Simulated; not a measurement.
# How long does r²SCAN take for Sb24H?

The system is a slab of composition Sb24H. A run at the r²SCAN level (25 atoms, 5×5×1 k mesh) needed 1.7 min, on 8 threads of an Intel Xeon 6975P-C (Granite Rapids). Every run below took under five minutes.

Cell: 25 atoms, edges of 8.617, 8.617 and 25.025 Å, angles of 90°, 90° and 120°. Single points with forces, computed with an electronic-structure code. Settings: a 5×5×1 k mesh; no spin polarisation. Hardware for each run: 8 threads of an Intel Xeon 6975P-C (Granite Rapids).
- LDA (plane waves to 420 eV with PAW): 46 s; no gap, largest force 0.463 eV/Å
- PBE-D3(BJ) (plane waves to 420 eV with PAW): 41 s; no gap, largest force 0.335 eV/Å
- r²SCAN (plane waves to 500 eV with PAW): 1.7 min; no gap, largest force 0.221 eV/Å

No ratio to PBE-D3(BJ) is drawn for r²SCAN, since the runs differ in settings.

The r²SCAN run was launched with `dft run input.yaml --threads 8 --pin off --max-ram 12288MiB --backend cpu --events-out ev --progress --plain --runs-dir out`.

Each time is the wall time of a single run on a host shared with other jobs, which makes it rough. The program was a development build of December 2026, and later builds may differ in speed. Results belong to these settings; their convergence is not shown here.
